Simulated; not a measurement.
# The cost of calculations on Al8As7H22

Al8As7H22 has 37 atoms, and is taken here as neutral and with spin multiplicity 2. A run at the PBE0-D4/def2-TZVP level (764 basis functions) finished in 25 s, on one NVIDIA H100 GPU and 2 threads of an AMD EPYC 7R13 (Zen 3).

Neighbour distances: Al–As 2.47 to 2.56 Å, As–H 1.53 Å, Al–H 1.60 to 1.61 Å. Single points, run with an electronic-structure code. Settings: def2-TZVP (764 functions); unrestricted; no search from other starts; density fitting. Each one ran with one NVIDIA H100 GPU and 2 threads of an AMD EPYC 7R13 (Zen 3).

| Method | Energy (hartree) | Wall time | Notes |
| --- | --- | --- | --- |
| PBE-D4 | −17600.73009 | 52 s | started from an earlier run |
| revPBE-D4 | −17602.60354 | 16 s | started from an earlier run |
| PBE0-D4 | −17601.38958 | 25 s |  |

No ratio to PBE-D4 is drawn for PBE0-D4, since the runs differ in settings.

The PBE0-D4 run was launched with `dft run in.yaml --threads 2 --pin off --events-out ev --progress --plain --max-ram 32768MiB --backend cuda --devices 0, --max-vram 18GiB`.

Times are wall-clock times, each measured once on a host shared with other jobs, which makes it rough. Other jobs may have used the GPU too. The program was a development build of December 2026, and later builds may differ in speed. Results belong to these settings; their convergence is not shown here.
